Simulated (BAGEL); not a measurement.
# How long does B3LYP take for B2N2H7?

B2N2H7 (SMILES BN[BH2-]N) has 11 atoms, and is taken here with a charge of −1 and with spin multiplicity 1. A run at the B3LYP/6-31G* level (70 basis functions) finished in 7.5 s in BAGEL, on 1 thread of an Arm Neoverse V2. Every run below took under ten seconds.

Neighbour distances: B–N 1.36 to 1.57 Å, N–H 1.01 to 1.02 Å, B–H 1.19 to 1.23 Å. Single points, computed with BAGEL 1.2.2. Settings: 6-31G* (70 functions); density fitting with qzvpp-jkfit. Each one ran with 1 thread of an Arm Neoverse V2.
- HF: 0.93 s; energy −162.38590 hartree, HOMO–LUMO gap 14.07 eV
- B3LYP: 7.5 s; energy −163.50067 hartree, HOMO–LUMO gap 6.32 eV
- PBE0: 7.2 s; energy −163.27869 hartree, HOMO–LUMO gap 6.79 eV

No ratio to HF is drawn for B3LYP or PBE0, because of a very short run.

The B3LYP run was launched with `BAGEL_NUM_THREADS=1 BAGEL job.json > job.out`.

Times are wall-clock times, each measured once on a host shared with other jobs, which makes it rough. Results belong to these settings; their convergence is not shown here.
